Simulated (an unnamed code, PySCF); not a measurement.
InNH3F3 at 14 levels of theory: results, times and hardware

InNH3F3 (SMILES [NH3+][In-]([F])([F])[F]) has 8 atoms, and is taken here as neutral and with spin multiplicity 1. A run at the CCSD(T)/def2-TZVPP level (216 basis functions) took 2.6 min in the unnamed code, on 4 threads of an Arm Neoverse V2.

Neighbour distances: In–F 1.95 Å, In–N 2.26 Å, N–H 1.01 Å. Single points, run with the unnamed code. Settings: core potential. Each one ran with 4 threads of an Arm Neoverse V2.

Method      Basis                       Energy (hartree)  Correlation energy (hartree)  HOMO–LUMO gap (eV)  Dipole (D)  Wall time  Notes
LDA         def2-TZVPP (216 functions)  −543.82631        –                             5.29                –           0.85 s
BLYP-D4     def2-TZVPP (216 functions)  −546.44178        –                             5.30                –           1.4 s
B97M-V      def2-TZVPP (216 functions)  −546.39814        –                             6.06                –           5.5 s
r²SCAN-D4   def2-TZVPP (216 functions)  −546.43635        –                             6.12                6.17        3.1 s      also forces
HSE06-D4    def2-TZVPP (216 functions)  −546.14855        –                             7.50                –           2.3 s
PBE0-D4     def2-TZVPP (216 functions)  −546.16522        –                             8.29                –           2.0 s
r²SCANh-D4  def2-TZVPP (216 functions)  −546.40095        –                             7.20                –           3.4 s
PBE-QIDH    def2-TZVPP (216 functions)  −545.92123        –                             –                   –           3.7 s      8 frozen orbitals
MP2         def2-QZVPP (400 functions)  −545.58485        −1.55037                      –                   –           12 s       8 frozen orbitals
RPA@PBE     def2-TZVPP (216 functions)  −545.81083        −1.87917                      –                   –           3.8 s      8 frozen orbitals
CCSD(T)     def2-TZVPP (216 functions)  −545.32023        −1.30546                      –                   –           2.6 min    8 frozen orbitals

At the same numerical settings on the same kind of machine, PBE-QIDH/def2-TZVPP took about 2.7 times as long as BLYP-D4/def2-TZVPP, RPA@PBE/def2-TZVPP about 2.8 times and CCSD(T)/def2-TZVPP about 120 times. No ratio to BLYP-D4/def2-TZVPP is drawn for r²SCAN-D4/def2-TZVPP or MP2/def2-QZVPP, since the runs differ in settings.

Another geometry was used too. Neighbour distances: In–F 1.95 Å, In–N 2.26 Å, N–H 1.01 to 1.02 Å. Single points, computed with PySCF 2.14.0. Settings: density fitting; core potential. Hardware for each run: 2 threads of an Intel Xeon 6975P-C (Granite Rapids).

Method     Basis                       Energy (hartree)  Correlation energy (hartree)  HOMO–LUMO gap (eV)  Dipole (D)  Notes
PBE-D4     def2-TZVPP (216 functions)  −546.16909        –                             5.37                6.09
r²SCAN-D4  def2-TZVPP (216 functions)  −546.43648        –                             6.12                6.16
B3LYP-D4   def2-TZVPP (216 functions)  −546.59132        –                             7.61                6.16
B2PLYP     def2-TZVPP (216 functions)  −546.10466        –                             –                   –           8 frozen orbitals
MP2        def2-TZVPP (216 functions)  −545.28232        −1.26770                      –                   –           8 frozen orbitals
CCSD(T)    def2-TZVP (192 functions)   −545.30971        −1.29758                      –                   –           8 frozen orbitals

The CCSD(T)/def2-TZVPP run was launched with:
    dft run in.yaml --threads 4 --pin off --events-out ev --progress --plain --max-ram 10444MiB

Times are wall-clock times, each measured once on a shared host, where other jobs can slow it. The times of the unnamed code are those of a development build of December 2026. Unless noted, its times include a search for a lower state from other starts. The results hold for the settings shown, and need not be converged.
